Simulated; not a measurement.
# The cost of calculations on KHfO2

The system is a crystal of composition KHfO2. A run at the r²SCAN level (4 atoms, 8×8×10 k mesh) needed 32 s, on 1 thread of an Intel Xeon at 2.5 GHz (Skylake/Cascade Lake). Every run below took under five minutes.

Cell: 4 atoms, space group P4/mmm, edges of 4.150, 4.150 and 3.845 Å, angles of 90°, 16.56 Å³ per atom. Single points with forces and stress, run with an electronic-structure code. Settings: an 8×8×10 k mesh; no spin polarisation. Each one ran with 1 thread of an Intel Xeon at 2.5 GHz (Skylake/Cascade Lake).
- PBE (plane waves to 420 eV with PAW; also bands on a path, DOS, Bader charges, populations and fields on a grid): 1.7 min; no gap, pressure 0.0 GPa
- r²SCAN (plane waves to 500 eV with PAW): 32 s; no gap, pressure −3.1 GPa

No ratio is drawn from the two times, since the runs differ in settings.

The r²SCAN run was launched with `dft run input.yaml --threads 1 --pin off --max-ram 2560MiB --backend cpu --events-out ev --progress --plain --runs-dir out`.

Each time is the wall time of a single run on a shared host, where other jobs can slow it. The program was a development build of December 2026, and later builds may differ in speed. Results belong to these settings; their convergence is not shown here.
